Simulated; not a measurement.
# C2H2BrF: results and run times by method

C2H2BrF (SMILES FC=CBr) has 6 atoms, and is taken here as neutral and with spin multiplicity 3, which need not be its ground state. A run at the r²SCAN-D4/def2-SVP level (84 basis functions) needed 1.1 s, on 2 threads of an Intel Xeon 6975P-C (Granite Rapids). Every run below took under a minute.

Neighbour distances: C–Br 1.87 Å, C–F 1.33 Å, C–C 1.32 Å, C–H 1.08 Å. Single point with forces, computed with an electronic-structure code. Settings: aug-cc-pVDZ (123 functions); unrestricted. revPBE took 14 s on 2 threads of an Arm Neoverse V1. Result: energy −2750.94873 hartree, dipole 0.85 D.

Another geometry was used too. Neighbour distances: C–Br 1.88 Å, C–F 1.33 Å, C–C 1.32 Å, C–H 1.08 Å. Single point, run with an electronic-structure code. Settings: def2-SVP (84 functions); unrestricted; no search from other starts. r²SCAN-D4 took 1.1 s on 2 threads of an Intel Xeon 6975P-C (Granite Rapids). Result: energy −2750.67916 hartree.

The r²SCAN-D4/def2-SVP run was launched with `dft run input.yaml --threads 2 --pin off --max-ram 4350MiB --events-out events.jsonl --progress --plain --runs-dir runs`.

Each time is the wall time of a single run on a shared host, where other jobs can slow it. The times of the program are those of a development build of December 2026. Unless noted, its times include a search for a lower state from other starts. Results belong to these settings; their convergence is not shown here.
